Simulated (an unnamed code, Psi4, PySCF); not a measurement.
How long does CCSDT(Q) take for BH3S?

BH3S (SMILES BS) has 5 atoms, and is taken here as neutral and with spin multiplicity 1. A run at the CCSDT(Q)/cc-pVTZ level (106 basis functions) took 14 s in the unnamed code, on one NVIDIA H100 GPU and 2 threads of an AMD EPYC 7R13 (Zen 3).

Neighbour distances: B–S 1.76 Å, S–H 1.34 Å, B–H 1.19 Å. The geometry need not be a minimum. Single points, run with the unnamed code.

Method     Basis                       Energy (hartree)  Correlation energy (hartree)  HOMO–LUMO gap (eV)  Wall time  Hardware                                        Notes
LDA        def2-TZVPP (115 functions)  −423.18309        –                             –                   0.25 s     2 threads, Intel Xeon 6975P-C (Granite Rapids)
PBE-D4     def2-TZVPP (115 functions)  −424.65436        –                             –                   0.40 s     2 threads, Intel Xeon 6975P-C (Granite Rapids)
B97M-V     def2-TZVPP (115 functions)  −424.78374        –                             –                   1.4 s      2 threads, Intel Xeon 6975P-C (Granite Rapids)
r²SCAN-D4  def2-TZVPP (115 functions)  −424.82660        –                             –                   0.75 s     2 threads, Intel Xeon 6975P-C (Granite Rapids)
HF         STO-3G (17 functions)       −419.30005        –                             –                   0.08 s     1 thread, Arm Neoverse V1
B3LYP-D4   def2-TZVPP (115 functions)  −424.90607        –                             –                   0.50 s     2 threads, Intel Xeon 6975P-C (Granite Rapids)
PBE0-D4    def2-TZVPP (115 functions)  −424.69639        –                             7.17                0.55 s     2 threads, Intel Xeon 6975P-C (Granite Rapids)
ωB97M-V    def2-TZVPP (115 functions)  −424.82879        –                             –                   1.4 s      2 threads, Intel Xeon 6975P-C (Granite Rapids)
B2PLYP     def2-TZVPP (115 functions)  −424.71791        –                             –                   0.85 s     2 threads, Intel Xeon 6975P-C (Granite Rapids)  6 frozen orbitals
MP2        def2-QZVPP (217 functions)  −424.31704        −0.30842                      –                   2.3 s      2 threads, Intel Xeon 6975P-C (Granite Rapids)  6 frozen orbitals
RPA@PBE    def2-TZVPP (115 functions)  −424.49760        −0.52525                      –                   1.1 s      2 threads, Intel Xeon 6975P-C (Granite Rapids)  6 frozen orbitals
CCSD(T)    def2-TZVPP (115 functions)  −424.32917        −0.33308                      –                   2.0 s      2 threads, Intel Xeon 6975P-C (Granite Rapids)  6 frozen orbitals
CCSDT      STO-3G (17 functions)       −419.39561        −0.09557                      –                   0.18 s     1 thread, Arm Neoverse V1                       6 frozen orbitals
CCSDT(Q)   STO-3G (17 functions)       −419.39553        −0.09548                      –                   0.22 s     1 thread, Arm Neoverse V1                       6 frozen orbitals
CCSDTQ     STO-3G (17 functions)       −419.39547        −0.09542                      –                   1.9 s      1 thread, Arm Neoverse V1                       6 frozen orbitals
full CI    STO-3G (17 functions)       −419.39546        –                             –                   0.95 s     1 thread, Arm Neoverse V1                       6 frozen orbitals

On like hardware and at like settings, ωB97M-V/def2-TZVPP took about as long as B97M-V/def2-TZVPP, RPA@PBE/def2-TZVPP about 0.75 times as long and CCSD(T)/def2-TZVPP about 1.4 times as long. A ratio under one can come from fewer iterations or a quieter host. No ratio to B97M-V/def2-TZVPP is drawn for the other higher levels, because of different hardware or settings or a very short run.

The geometry is the same as above. Single points, run with PySCF 2.14.0.

Method     Basis                     Energy (hartree)  Correlation energy (hartree)  HOMO–LUMO gap (eV)  Dipole (D)  Notes
PBE        STO-6G (17 functions)     −423.17229        –                             5.70                1.50
r²SCAN     STO-6G (17 functions)     −423.37438        –                             6.25                1.39
PBE0       STO-6G (17 functions)     −423.23123        –                             8.04                1.32
B2PLYP     STO-6G (17 functions)     −423.18010        –                             –                   –           6 frozen orbitals
MP2        STO-6G (17 functions)     −422.61971        −0.06863                      –                   –           6 frozen orbitals
CISD       STO-6G (17 functions)     −422.64086        −0.08978                      –                   –           6 frozen orbitals
G₀W₀@BP86  def2-TZVP (86 functions)  –                 –                             11.05               –
CCSD(T)    STO-6G (17 functions)     −422.64718        −0.09609                      –                   –           6 frozen orbitals
CCSDTQ     STO-6G (17 functions)     −422.64762        −0.09654                      –                   –           6 frozen orbitals

No ratio to PBE/STO-6G is drawn for the higher levels, because of different hardware or settings or a very short run. The GW gap is that between quasiparticle levels. CCSDTQ/STO-6G lies 0.44 millihartree below CCSD(T)/STO-6G.

The geometry is the same as above. Single points, computed with Psi4 1.11. Settings: def2-TZVP (86 functions).

Method  Energy (hartree)  Correlation energy (hartree)  HOMO–LUMO gap (eV)  Dipole (D)  Notes
revPBE  −424.79445        –                             5.12                0.94
r²SCAN  −424.82499        –                             5.65                0.95
HF      −423.99522        –                             13.12               0.92
PBE0    −424.69373        –                             7.17                0.93        also forces
MP2     −424.27021        −0.27499                      –                   –           6 frozen orbitals
CCSD    −424.30571        −0.31049                      –                   –           6 frozen orbitals

MP2 gives 89 % of the correlation energy of CCSD.

Neighbour distances: B–S 1.76 Å, S–H 1.34 Å, B–H 1.19 Å. Single points, run with the unnamed code. Settings: cc-pVTZ (106 functions).

Method    Energy (hartree)  Correlation energy (hartree)  HOMO–LUMO gap (eV)  Wall time  Hardware                                            Notes
PBE       −424.65532        –                             5.09                0.97 s     1 thread, AMD EPYC 7R13 (Zen 3)
BCCD(T)   −424.33300        −0.33225                      –                   8.5 s      1 × NVIDIA H100 + 2 threads, AMD EPYC 7R13 (Zen 3)  6 frozen orbitals
CCSDT(Q)  −424.33455        −0.33380                      –                   14 s       1 × NVIDIA H100 + 2 threads, AMD EPYC 7R13 (Zen 3)  6 frozen orbitals

No ratio to PBE is drawn for BCCD(T) or CCSDT(Q), since the runs differ in hardware. A busy host probably lengthened the runs of BCCD(T) and CCSDT(Q).

The CCSDT(Q)/cc-pVTZ run was launched with:
    dft run in.yaml --threads 2 --pin off --events-out ev --progress --plain --max-ram 24576MiB --backend cuda --devices 0, --max-vram 18GiB

Times are wall-clock times, each measured once on a host shared with other jobs, which makes it rough. Other jobs may have used the GPU too. The times of the unnamed code are those of a development build of December 2026. Unless noted, its times include a search for a lower state from other starts. Results belong to these settings; their convergence is not shown here.
